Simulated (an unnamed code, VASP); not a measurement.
# What r²SCAN cost for Ru10

The system is a slab of composition Ru10. A relaxation of the atoms at the r²SCAN level (10 atoms, 13×8×1 k mesh) took 7.5 min in the unnamed code, on 2 threads of an Intel Xeon Platinum 8259CL (Cascade Lake).

Starting cell: 10 atoms, edges of 2.691, 2.691 and 35.115 Å, angles of 90°, 90° and 60°. Relaxation of the atoms, run with VASP 6.6.1. Settings: plane waves to 520 eV with PAW (Ru_pv); a 20×20×1 k mesh; no spin polarisation; PBEsol. Result: no gap.

Another structure of this composition, at the start: 10 atoms, edges of 2.702, 4.266 and 25.921 Å, angles of 90°. Relaxation of the atoms, run with the unnamed code. Settings: plane waves to 500 eV with PAW; a 13×8×1 k mesh; no spin polarisation. r²SCAN took 7.5 min on 2 threads of an Intel Xeon Platinum 8259CL (Cascade Lake). Result: no gap.

The r²SCAN run was launched with `dft run input.yaml --threads 2 --pin off --max-ram 5120MiB --backend cpu --events-out ev --progress --plain --runs-dir out`.

Times are wall-clock times, each measured once on a shared host, where other jobs can slow it. The times of the unnamed code are those of a development build of December 2026. The results hold for the settings shown, and need not be converged.
